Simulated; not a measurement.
# The cost of calculations on AlSiPH7

AlSiPH7 (SMILES [AlH3-][PH2+][SiH2]) has 10 atoms, and is taken here as neutral and with spin multiplicity 2. A run at the r²SCAN-D4/def2-SVP level (89 basis functions) finished in 3.9 s, on 2 threads of an Intel Xeon Platinum 8259CL (Cascade Lake). Every run below took under ten seconds.

Neighbour distances include: Si–P 2.25 Å, Al–P 2.53 Å, P–H 1.39 Å, Si–H 1.47 to 1.48 Å. Single points, run with an electronic-structure code. Settings: unrestricted. Each run used 2 threads of an Intel Xeon Platinum 8259CL (Cascade Lake).

| Method | Basis | Energy (hartree) | Wall time | Notes |
| --- | --- | --- | --- | --- |
| r²SCAN-D4 | def2-SVP (89 functions) | −877.02604 | 3.9 s | no search from other starts |
| HF | STO-3G (34 functions) | −865.50116 | 0.41 s |  |

No cost ratio is given, since the runs differ in settings.

The r²SCAN-D4/def2-SVP run was launched with `dft run input.yaml --threads 2 --pin off --max-ram 4350MiB --events-out events.jsonl --progress --plain --runs-dir runs`.

Times are wall-clock times, each measured once on a host shared with other jobs, which makes it rough. The times of the program are those of a development build of December 2026. Unless noted, its times include a search for a lower state from other starts. Results belong to these settings; their convergence is not shown here.
